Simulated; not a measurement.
# CH4ClGe at 2 levels of theory: results, times and hardware

CH4ClGe (SMILES [CH3][GeH].[Cl]) has 7 atoms, and is taken here as neutral and with spin multiplicity 2. A run at the r²SCAN-D4/def2-SVP level (84 basis functions) finished in 14 s, on 1 thread of an Intel Xeon at 2.5 GHz (Skylake/Cascade Lake).

Neighbour distances: Ge–C 2.00 Å, Ge–H 1.61 Å, C–H 1.09 to 1.12 Å. No bond of normal length joins CH4Ge and Cl, which come within 1.92 Å. Single points, computed with an electronic-structure code. Settings: unrestricted. Each run used 1 thread of an Intel Xeon at 2.5 GHz (Skylake/Cascade Lake).

| Method | Basis | Energy (hartree) | Wall time | Notes |
| --- | --- | --- | --- | --- |
| r²SCAN-D4 | def2-SVP (84 functions) | −2577.11709 | 14 s | no search from other starts |
| HF | STO-3G (36 functions) | −2545.95092 | 12 s |  |

No ratio is drawn from the two times, since the runs differ in settings. ⟨S²⟩ of the unrestricted determinant reaches 0.97, against 0.75 for a pure spin state. A busy host probably lengthened the runs of r²SCAN-D4/def2-SVP and HF/STO-3G.

The r²SCAN-D4/def2-SVP run was launched with `dft run input.yaml --threads 1 --pin off --max-ram 2610MiB --events-out events.jsonl --progress --plain --runs-dir runs`.

Each time is the wall time of a single run on a shared host, where other jobs can slow it. The program was a development build of December 2026, and later builds may differ in speed. Unless noted, its times include a search for a lower state from other starts. Results belong to these settings; their convergence is not shown here.
